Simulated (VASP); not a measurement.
# Timings for TiVCN: LDA, r²SCAN and more

The system is a crystal of composition TiVCN. A run at the r²SCAN level (4 atoms, 10×10×10 k mesh) finished in 60 min in VASP, with 1 MPI rank on an AMD EPYC (Zen 5).

Cell: 4 atoms, space group R3m, edges of 5.188 Å, angles of 33.3°, 9.38 Å³ per atom. Single points with forces, stress and populations, run with VASP 6.6.1. Settings: a 10×10×10 k mesh; spin-polarised. Hardware for each run: 1 MPI rank on an AMD EPYC (Zen 5).

| Method | Basis | Gap (eV) | Pressure (GPa) | Largest force (eV/Å) | Wall time | Notes |
| --- | --- | --- | --- | --- | --- | --- |
| LDA | PAW (C, N, Ti_sv, V_sv), 600 eV | none | −15.9 | 0.116 | 13 min | also fields on a grid |
| PBEsol | PAW (C, N, Ti_sv, V_sv), 600 eV | none | −9.6 | 0.087 | 13 min |  |
| r²SCAN | PAW (C, N, Ti_sv, V_sv), 660 eV | none | −3.1 | 0.057 | 60 min | also fields on a grid |

No ratio to LDA is drawn for r²SCAN, since the runs differ in settings. The time of r²SCAN includes a first step with PBE, which took 14 min.

Each step of the r²SCAN run was launched with `mpirun -np 1 vasp_std > vasp.out`.

Each time is the wall time of a single run on a host shared with other jobs, which makes it rough. The results hold for the settings shown, and need not be converged.
